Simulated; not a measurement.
# How long does CCSD(T) take for GaAlH2O3Cl2?

GaAlH2O3Cl2 has 9 atoms, and is taken here as neutral and with spin multiplicity 1. A run at the CCSD(T)/def2-QZVPP level (503 basis functions) needed 31 s, on one NVIDIA H100 GPU and 4 threads of an AMD EPYC 7R13 (Zen 3). Every run below took under a minute.

Neighbour distances: Ga–Cl 2.13 Å, Ga–O 1.74 Å, Al–O 1.69 to 1.70 Å, O–H 0.96 Å. Single points, computed with an electronic-structure code. Each run used one NVIDIA H100 GPU and 4 threads of an AMD EPYC 7R13 (Zen 3).

| Method | Basis | Energy (hartree) | Dipole (D) | Wall time | Notes |
| --- | --- | --- | --- | --- | --- |
| LDA | def2-TZVPP | −3306.38230 | 2.11 | 1.5 s | also forces |
| PBE-D4 | def2-TZVPP | −3313.99716 | 2.11 | 1.8 s | also forces |
| B97M-V | def2-TZVPP | −3314.29563 | 2.13 | 2.1 s | also forces |
| r²SCAN-D4 | def2-TZVPP | −3314.83572 | 2.16 | 1.9 s | also forces |
| B3LYP-D4 | def2-TZVPP | −3315.14705 | 2.09 | 1.8 s | also forces |
| PBE0-D4 | def2-TZVPP | −3314.12951 | 2.11 | 1.7 s | also forces |
| ωB97M-V | def2-TZVPP | −3314.81716 | 2.09 | 2.5 s | also forces |
| PBE-QIDH | def2-TZVPP | −3313.51171 | – | 1.8 s |  |
| MP2 | def2-TZVPP | −3311.78489 | – | 1.4 s |  |
| CCSD(T) | def2-TZVPP | −3311.86500 | – | 4.3 s |  |
| CCSD(T) | def2-QZVPP (503 functions) | −3312.28352 | – | 31 s |  |

No ratio to PBE-D4/def2-TZVPP is drawn for the higher levels, because of different settings or a GPU on a shared host.

Times are wall-clock times, each measured once on a shared host, where other jobs can slow it. Other jobs may have used the GPU too. The program was a development build of December 2026, and later builds may differ in speed. Unless noted, its times include a search for a lower state from other starts. Results belong to these settings; their convergence is not shown here.
